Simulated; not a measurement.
# What HF and r²SCAN cost for BSiOBr

BSiOBr (SMILES O=[Si]=BBr) has 4 atoms, and is taken here as neutral and with spin multiplicity 1. A run at the r²SCAN-D4/def2-SVP level (78 basis functions) needed 1.5 s, on 1 thread of an Intel Xeon Platinum 8375C (Ice Lake). Every run below took under ten seconds.

Neighbour distances: B–Br 1.88 Å, Si–O 1.51 Å, B–Si 1.86 Å. Single points, computed with an electronic-structure code. Hardware for each run: 1 thread of an Intel Xeon Platinum 8375C (Ice Lake).

| Method | Basis | Energy (hartree) | HOMO–LUMO gap (eV) | Wall time | Notes |
| --- | --- | --- | --- | --- | --- |
| r²SCAN-D4 | def2-SVP (78 functions) | −2963.06496 | 0.31 | 1.5 s | no search from other starts |
| HF | STO-3G (37 functions) | −2928.29611 | – | 0.32 s |  |

No ratio is drawn from the two times, since the runs differ in settings.

The r²SCAN-D4/def2-SVP run was launched with `dft run input.yaml --threads 1 --pin off --max-ram 2610MiB --events-out events.jsonl --progress --plain --runs-dir runs`.

Each time is the wall time of a single run on a shared host, where other jobs can slow it. The times of the program are those of a development build of December 2026. Unless noted, its times include a search for a lower state from other starts. Results belong to these settings; their convergence is not shown here.
